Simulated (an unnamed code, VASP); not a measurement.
# Al14CN16: results and run times by method

The system is a supercell of composition Al14CN16 with a charge of −1 per cell. A run at the HSE06 level (31 atoms, 1×1×1 shifted k mesh) finished in 36 s in the unnamed code, on 8 threads of an Intel Xeon Platinum 8259CL (Cascade Lake), building on an earlier run.

Cell: 31 atoms, edges of 6.260, 6.260 and 10.035 Å, angles of 90°, 90° and 120°, 10.98 Å³ per atom. Single points with forces, run with the unnamed code. Settings: a 1×1×1 shifted k mesh; spin-polarised; total moment held. Hardware for each run: 8 threads of an Intel Xeon Platinum 8259CL (Cascade Lake).

| Method | Basis | Gap (eV) | Largest force (eV/Å) | Net moment (μB) | Wall time | Notes |
| --- | --- | --- | --- | --- | --- | --- |
| LDA | PAW (an earlier set), 420 eV | 0.54 | 0.517 | 1.00 | 5.2 s |  |
| PBE | PAW (an earlier set), 550 eV | 0.68 | 0.028 | 1.00 | 5.7 s |  |
| r²SCAN | PAW (an earlier set), 500 eV | 0.86 | 0.290 | 1.00 | 11 s |  |
| HSE06 | PAW (an earlier set), 420 eV | 1.53 | 0.665 | 1.00 | 36 s | started from an earlier run; also populations, field gradients and analysis of states |

No ratio to PBE is drawn for r²SCAN or HSE06, since the runs differ in settings. The gap is 0.99 eV wider with HSE06 than with LDA. At one k point in this cell, the results of HSE06 may be off.

The cell is the same as above. Single points with forces, stress and populations, run with VASP 6.6.1. Settings: plane waves to 520 eV with PAW (Al, C, N); a 1×1×1 shifted k mesh; spin-polarised; total moment held.

| Method | Largest force (eV/Å) | Net moment (μB) | Hardware | Notes |
| --- | --- | --- | --- | --- |
| PBE | 0.329 | 1.00 | 1 MPI rank, Intel Xeon 6975P-C (Granite Rapids) |  |
| r²SCAN | 0.451 | 1.00 | 1 MPI rank, Intel Xeon Platinum 8175M (Skylake) | also fields on a grid |
| HSE06 | 0.502 | 1.00 | 1 MPI rank, Intel Xeon Platinum 8124M (Skylake/Cascade Lake) | PRECFOCK = Fast; symmetry off; also field gradients |

The HSE06 (unnamed code) run was launched with `dft run input.yaml --threads 8 --pin off --max-ram 19783MiB --backend cpu --events-out ev --progress --plain --runs-dir out`.

Times are wall-clock times, each measured once on a shared host, where other jobs can slow it. The unnamed code was a development build of December 2026, and later builds may differ in speed. With spin, its times can include a search for a lower state. Gaps lie between the cell's highest filled and lowest empty level on the k mesh. The 1×1×1 mesh is coarse, and a denser one would cost more. The results hold for the settings shown, and need not be converged.
